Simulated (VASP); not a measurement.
# The cost of calculations on MnNi2Sn

The system is a crystal of composition MnNi2Sn. A run at the r²SCAN level (4 atoms, 7×7×7 k mesh) finished in 7.7 min in VASP, with 1 MPI rank on an AMD EPYC 7R13 (Zen 3). Every run below took under ten minutes.

Cell: 4 atoms, space group Fm-3m, edges of 4.279 Å, angles of 60°, 13.85 Å³ per atom. Single points with populations, computed with VASP 6.6.1. Settings: spin-polarised.
- PBE (plane waves to 520 eV with PAW (Mn_pv, Ni, Sn_d); 12×12×12 mesh; also field gradients): 3.3 min with 1 MPI rank on an Intel Xeon Platinum 8375C (Ice Lake); no gap, pressure 0.5 GPa, net moment 4.07 μB
- r²SCAN (plane waves to 660 eV with PAW (Mn_pv, Ni, Sn_d); 7×7×7 mesh): 7.7 min with 1 MPI rank on an AMD EPYC 7R13 (Zen 3); no gap, pressure −1.6 GPa, net moment 4.72 μB

No ratio is drawn from the two times, since the runs differ in hardware and settings. The time of r²SCAN includes a first step with PBE, which took 99 s. A busy host probably lengthened the run of r²SCAN.

Each step of the r²SCAN run was launched with `mpirun -np 1 vasp_std > vasp.out`.

Each time is the wall time of a single run on a shared host, where other jobs can slow it. Results belong to these settings; their convergence is not shown here.
